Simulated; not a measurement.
# What HF and r²SCAN cost for C4H4BrF

C4H4BrF (SMILES FCC1=C(Br)C1) has 10 atoms, and is taken here as neutral and with spin multiplicity 1. A run at the r²SCAN-D4/def2-SVP level (122 basis functions) finished in 1.8 s, on 2 threads of an Intel Xeon at 2.7 GHz. Every run below took under ten seconds.

Neighbour distances: C–Br 1.84 Å, C–F 1.37 Å, C–C 1.30 to 1.52 Å, C–H 1.08 to 1.10 Å. Single points, run with an electronic-structure code. Hardware for each run: 2 threads of an Intel Xeon at 2.7 GHz.

| Method | Basis | Energy (hartree) | Wall time | Notes |
| --- | --- | --- | --- | --- |
| r²SCAN-D4 | def2-SVP (122 functions) | −2828.07923 | 1.8 s | no search from other starts |
| HF | STO-3G (47 functions) | −2794.53447 | 0.32 s |  |

No cost ratio is given, since the runs differ in settings.

The r²SCAN-D4/def2-SVP run was launched with `dft run input.yaml --threads 2 --pin off --max-ram 4350MiB --events-out events.jsonl --progress --plain --runs-dir runs`.

Each time is the wall time of a single run on a host shared with other jobs, which makes it rough. The program was a development build of December 2026, and later builds may differ in speed. Unless noted, its times include a search for a lower state from other starts. Results belong to these settings; their convergence is not shown here.
